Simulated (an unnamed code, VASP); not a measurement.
# Hf2MoCSeSO2 at 3 levels of theory: results, times and hardware

The system is an interface cell of composition Hf2MoCSeSO2. A run at the HSE06 level (8 atoms, 6×6×1 k mesh) finished in 58 s in the unnamed code, on 2 threads of an Intel Xeon 6975P-C (Granite Rapids).

Cell: 8 atoms, edges of 3.245, 3.245 and 25.980 Å, angles of 90°, 90° and 120°. Single points, run with the unnamed code. Settings: plane waves to 420 eV with PAW; no spin polarisation. Hardware for each run: 2 threads of an Intel Xeon 6975P-C (Granite Rapids).
- PBEsol (12×12×1 mesh; also forces): 8.8 s; gap 0.78 eV, largest force 0.203 eV/Å
- HSE06 (6×6×1 mesh; also fields on a grid): 58 s; gap 1.50 eV

No cost ratio is given, since the runs differ in settings.

Cell: 8 atoms, edges of 3.245, 3.245 and 25.980 Å, angles of 90°, 90° and 120°. Its atoms' positions may differ from those above. Single point with forces and stress, computed with VASP 6.6.1. Settings: plane waves to 580 eV with PAW (C, Hf_pv, Mo_sv, O, S, Se); a 12×12×1 k mesh; no spin polarisation. r²SCAN+rVV10 result: gap 1.28 eV, largest force 0.184 eV/Å.

r²SCAN+rVV10 includes a first step with PBE.

The HSE06 run was launched with `dft run input.yaml --threads 2 --pin off --max-ram 5120MiB --backend cpu --events-out ev --progress --plain --runs-dir out`.

Times are wall-clock times, each measured once on a shared host, where other jobs can slow it. The times of the unnamed code are those of a development build of December 2026. Gaps lie between the cell's highest filled and lowest empty level on the k mesh. Results belong to these settings; their convergence is not shown here.
